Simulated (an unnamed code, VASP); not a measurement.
Ta6W6: results and run times by method

The system is an interface cell of composition Ta6W6. A relaxation of the atoms and part of the cell at the r²SCAN level (12 atoms, 11×11×2 k mesh) took 3.4 min in the unnamed code, on 4 threads of an Intel Xeon Platinum 8488C (Sapphire Rapids).

Starting cell: 12 atoms, edges of 3.168, 3.168 and 33.489 Å, angles of 124.6°, 55.4° and 90°. Relaxation of the atoms and part of the cell, run with the unnamed code. Further output: populations and fields on a grid. Settings: plane waves to 500 eV with PAW; an 11×11×2 k mesh; no spin polarisation. r²SCAN took 3.4 min on 4 threads of an Intel Xeon Platinum 8488C (Sapphire Rapids). Result: no gap.

Another structure of this composition: 12 atoms, edges of 3.281, 3.281 and 33.716 Å, angles of 125.7°, 54.3° and 90°. Single point with forces, stress and fields on a grid, run with VASP 6.6.1. Settings: plane waves to 400 eV with PAW (Ta_pv, W_sv); an 11×11×2 k mesh; no spin polarisation; symmetry off; PBEsol. Result: no gap, largest force 0.202 eV/Å.

The r²SCAN run was launched with:
    dft run input.yaml --threads 4 --pin off --max-ram 10240MiB --backend cpu --events-out ev --progress --plain --runs-dir out

Each time is the wall time of a single run on a shared host, where other jobs can slow it. The unnamed code was a development build of December 2026, and later builds may differ in speed. Results belong to these settings; their convergence is not shown here.
